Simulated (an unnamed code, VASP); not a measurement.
# C53N at 3 levels of theory: results, times and hardware

The system is a supercell of composition C53N with a charge of +1 per cell. A run at the HSE06 level (54 atoms, 1×1×1 shifted k mesh) took 8.2 s in the unnamed code, on one NVIDIA H100 GPU and 4 threads of an AMD EPYC 7R13 (Zen 3).

Cell: 54 atoms, edges of 7.539 Å, angles of 60°, 5.61 Å³ per atom. Single points with forces, populations and analysis of states, run with the unnamed code. Settings: a 1×1×1 shifted k mesh; no spin polarisation; symmetry off. Hardware for each run: one NVIDIA H100 GPU and 4 threads of an AMD EPYC 7R13 (Zen 3).
- r²SCAN (plane waves to 500 eV with PAW): 3.4 s; gap 4.36 eV, largest force 0.161 eV/Å
- HSE06 (plane waves to 420 eV with PAW): 8.2 s; gap 5.50 eV, largest force 0.087 eV/Å

No cost ratio is given, since the runs differ in settings.

Another structure of this composition: 54 atoms, edges of 7.576 Å, angles of 60°, 5.69 Å³ per atom. Single point with forces, stress and fields on a grid, computed with VASP 6.6.1. Settings: plane waves to 520 eV with PAW (C, N); a 2×2×2 k mesh; no spin polarisation; PBE. Result: largest force 0.026 eV/Å.

The HSE06 run was launched with `dft run in.yaml --threads 4 --pin off --max-ram 42750MiB --runs-dir r --events-out ev --progress --plain --backend cuda --devices 0, --max-vram 37GiB`.

Each time is the wall time of a single run on a shared host, where other jobs can slow it. Other jobs may have used the GPU too. The times of the unnamed code are those of a development build of December 2026. Gaps lie between the cell's highest filled and lowest empty level on the k mesh. The 1×1×1 mesh is coarse, and a denser one would cost more. Results belong to these settings; their convergence is not shown here.
